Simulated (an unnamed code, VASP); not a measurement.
Ga12As7P5 at 3 levels of theory: results, times and hardware

The system is an interface cell of composition Ga12As7P5. A run at the HSE06 level (24 atoms, 4×4×1 k mesh) finished in 18 s in the unnamed code, on one NVIDIA GB200 GPU and 8 threads of an Arm Neoverse V2.

Cell: 24 atoms, edges of 4.002, 4.002 and 32.852 Å, angles of 90°. Single points with forces, populations and analysis of states, computed with the unnamed code. Settings: a 4×4×1 k mesh; no spin polarisation. Hardware for each run: one NVIDIA GB200 GPU and 8 threads of an Arm Neoverse V2.

Method  Basis        Gap (eV)  Largest force (eV/Å)  Wall time
r²SCAN  PAW, 500 eV  1.19      0.028                 2.2 s
HSE06   PAW, 420 eV  1.60      0.021                 18 s

No ratio is drawn from the two times, since the runs differ in settings.

The cell is the same as above. Single points with forces and stress, computed with VASP 6.6.1. Settings: no spin polarisation.

Method  Basis                      k mesh  Gap (eV)  Largest force (eV/Å)  Hardware
PBEsol  PAW (As, Ga_d, P), 400 eV  6×6×1   0.72      0.022                 1 MPI rank, AMD EPYC (Zen 5)
r²SCAN  PAW (As, Ga_d, P), 440 eV  4×4×1   1.19      0.017                 1 MPI rank, Intel Xeon

The HSE06 run was launched with:
    dft run in.yaml --threads 8 --pin off --max-ram 118750MiB --runs-dir r --events-out ev --progress --plain --backend cuda --devices 0, --max-vram 170GiB

Times are wall-clock times, each measured once on a host shared with other jobs, which makes it rough. Other jobs may have used the GPU too. The times of the unnamed code are those of a development build of December 2026. Gaps lie between the cell's highest filled and lowest empty level on the k mesh. Results belong to these settings; their convergence is not shown here.
